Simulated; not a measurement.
# Si2H4O at 6 levels of theory: results, times and hardware

Si2H4O has 7 atoms, and is taken here as neutral and with spin multiplicity 1. A run at the CCSD(T)/def2-TZVPP level (171 basis functions) finished in 23 s, on 2 threads of an Arm Neoverse V1.

Neighbour distances: Si–Si 2.58 Å, Si–O 1.66 Å, Si–H 1.53 to 1.76 Å, O–H 0.96 Å. Single points, computed with an electronic-structure code. Settings: def2-TZVPP (171 functions). Each one ran with 2 threads of an Arm Neoverse V1.
- PBE-D4: 1.6 s; energy −656.25332 hartree
- r²SCAN-D4: 3.9 s; energy −656.53211 hartree
- B3LYP-D4: 2.3 s; energy −656.67906 hartree
- PBE0-D4: 2.3 s; energy −656.30219 hartree, HOMO–LUMO gap 4.31 eV
- ωB97M-V: 7.5 s; energy −656.55791 hartree
- CCSD(T) (11 frozen orbitals): 23 s; energy −655.59986 hartree, correlation energy −0.54583 hartree

With matching settings and hardware, r²SCAN-D4 took about 2.3 times as long as PBE-D4, ωB97M-V about 4.6 times and CCSD(T) about 14 times.

The CCSD(T) run was launched with `dft run in.yaml --threads 2 --pin off --events-out ev --progress --plain --max-ram 4352MiB`.

Each time is the wall time of a single run on a host shared with other jobs, which makes it rough. The times of the program are those of a development build of December 2026. Unless noted, its times include a search for a lower state from other starts. Results belong to these settings; their convergence is not shown here.
